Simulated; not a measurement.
CH4AlOS: results and run times by method

CH4AlOS has 8 atoms, and is taken here with a charge of +1 and with spin multiplicity 1. A run at the CCSD(T)/def2-TZVPP level (202 basis functions) took 61 s, on 2 threads of an Arm Neoverse V1. Every run below took under five minutes.

Neighbour distances include: S–O 1.67 Å, C–S 1.77 Å, Al–O 1.60 Å, Al–H 1.55 Å. Single points, run with an electronic-structure code. Settings: def2-TZVPP (202 functions). Each one ran with 2 threads of an Arm Neoverse V1.

Method     Energy (hartree)  Correlation energy (hartree)  HOMO–LUMO gap (eV)  Wall time  Notes
PBE-D4     −755.70814        –                             –                   2.8 s
r²SCAN-D4  −756.02698        –                             –                   5.0 s
B3LYP-D4   −756.19740        –                             –                   3.1 s
PBE0-D4    −755.76324        –                             3.21                3.3 s
ωB97M-V    −756.06438        –                             –                   11 s
CCSD(T)    −755.01842        −0.69691                      –                   61 s       12 frozen orbitals

On like hardware and at like settings, r²SCAN-D4 took about 1.8 times as long as PBE-D4, ωB97M-V about 3.7 times and CCSD(T) about 22 times.

The CCSD(T) run was launched with:
    dft run in.yaml --threads 2 --pin off --events-out ev --progress --plain --max-ram 4352MiB

Times are wall-clock times, each measured once on a shared host, where other jobs can slow it. The program was a development build of December 2026, and later builds may differ in speed. Unless noted, its times include a search for a lower state from other starts. The results hold for the settings shown, and need not be converged.
